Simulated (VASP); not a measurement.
# LaAg2 at 2 levels of theory: results, times and hardware

The system is a crystal of composition LaAg2. A relaxation of cell and atoms at the r²SCAN level (3 atoms, 5×5×5 k mesh) needed 16 min in VASP, with 1 MPI rank on an AMD EPYC (Zen 5).

Starting cell: 3 atoms, space group P6/mmm, edges of 4.643, 4.643 and 4.081 Å, angles of 90°, 90° and 60°, 25.40 Å³ per atom. Relaxation of cell and atoms, computed with VASP 6.6.1. Settings: plane waves to 550 eV with PAW (Ag, La); a 5×5×5 k mesh; no spin polarisation. r²SCAN took 16 min with 1 MPI rank on an AMD EPYC (Zen 5). Result: relaxed volume 24.74 Å³/atom, no gap.

The time of r²SCAN includes a first relaxation with PBE, which took 3.4 min.

Another cell: 3 atoms, space group P6/mmm, edges of 4.573, 4.573 and 4.020 Å, angles of 90°, 90° and 60°, 24.27 Å³ per atom. Single point with forces, stress and fields on a grid, run with VASP 6.6.1. Settings: plane waves to 520 eV with PAW (Ag, La); a 9×9×8 k mesh; no spin polarisation. PBEsol took 2.7 min with 1 MPI rank on an Intel Xeon Platinum 8488C (Sapphire Rapids). Result: no gap, pressure 0.9 GPa.

Each step of the r²SCAN run was launched with `mpirun -np 1 vasp_std > vasp.out`.

Each time is the wall time of a single run on a shared host, where other jobs can slow it. Results belong to these settings; their convergence is not shown here.
